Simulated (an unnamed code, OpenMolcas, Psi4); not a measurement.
# Timings for CH3BClFO: PBE, CCSD(T) and more

CH3BClFO has 8 atoms, and is taken here with a charge of +1 and with spin multiplicity 2. A run at the CCSD(T)/cc-pVDZ level (89 basis functions) took 2.5 min in the unnamed code, on 1 thread of an Arm Neoverse V2.

Neighbour distances include: B–Cl 1.77 Å, C–O 1.41 Å, B–F 1.32 Å, B–O 1.33 Å. Single points, computed with the unnamed code. Settings: cc-pVDZ (89 functions); unrestricted. Each run used 1 thread of an Arm Neoverse V2.

| Method | Energy (hartree) | Correlation energy (hartree) | Wall time | Notes |
| --- | --- | --- | --- | --- |
| PBE | −699.32443 | – | 35 s |  |
| SVWN5 | −696.47635 | – | 16 s |  |
| r²SCAN | −699.62772 | – | 50 s |  |
| HF | −697.86076 | – | 15 s |  |
| B3LYP | −699.78668 | – | 31 s |  |
| PBE0 | −699.36004 | – | 28 s |  |
| ωB97M-V | −699.66037 | – | 2.2 min |  |
| B2PLYP | −699.40861 | – | 31 s | 9 frozen orbitals |
| MP2 | −698.54596 | −0.68520 | 14 s | 9 frozen orbitals |
| RPA@PBE | −698.93598 | −1.15220 | 49 s | 9 frozen orbitals |
| CCSD(T) | −698.61847 | −0.75771 | 2.5 min | 9 frozen orbitals |

No ratio to PBE is drawn for the higher levels, because of different settings or searches for a lower state. MP2 gives 90 % of the correlation energy of CCSD(T). The T1 diagnostic reaches 0.050, so coupled cluster is less dependable here than usual.

The geometry is the same as above. Single points, computed with Psi4 1.11. Settings: cc-pVDZ (89 functions); unrestricted.

| Method | Energy (hartree) | Correlation energy (hartree) | Hardware | Notes |
| --- | --- | --- | --- | --- |
| BLYP | −699.72470 | – | 1 thread, AMD EPYC 9R45 (Zen 5) | also forces |
| r²SCAN | −699.62767 | – | 1 thread, AMD EPYC 9R45 (Zen 5) |  |
| HF | −697.85404 | – | 1 thread, Intel Xeon Platinum 8259CL (Cascade Lake) |  |
| HSE06 | −699.40011 | – | 1 thread, AMD EPYC 9R45 (Zen 5) | also forces |
| DSD-PBEP86 | −698.96301 | – | 1 thread, Intel Xeon Platinum 8488C (Sapphire Rapids) | 9 frozen orbitals; density fitting for correlation |
| MP2 | −698.55430 | −0.70026 | 1 thread, Intel Xeon Platinum 8259CL (Cascade Lake) | 9 frozen orbitals |
| MP3 | −698.58010 | −0.72606 | 1 thread, Intel Xeon Platinum 8488C (Sapphire Rapids) | 9 frozen orbitals |
| CCSD | −698.59340 | −0.73936 | 1 thread, AMD EPYC 7R43 (Zen 3) | 9 frozen orbitals |

MP2 gives 95 % of the correlation energy of CCSD. The T1 diagnostic reaches 0.075, so coupled cluster is less dependable here than usual.

The geometry is the same as above. Single points, computed with OpenMolcas 26.06. Settings: cc-pVDZ (89 functions); unrestricted. Each one ran with 1 thread of an Arm Neoverse V2.

| Method | Energy (hartree) |
| --- | --- |
| PBE | −699.32443 |
| r²SCAN | −699.62773 |
| HF | −697.86076 |
| PBE0 | −699.36004 |

The CCSD(T) run was launched with `dft run run.yaml --threads 1 --pin off --max-ram 2610MiB --events-out events.jsonl --progress --plain --runs-dir runs`.

Each time is the wall time of a single run on a shared host, where other jobs can slow it. The times of the unnamed code are those of a development build of December 2026. Unless noted, its times include a search for a lower state from other starts. Results belong to these settings; their convergence is not shown here.
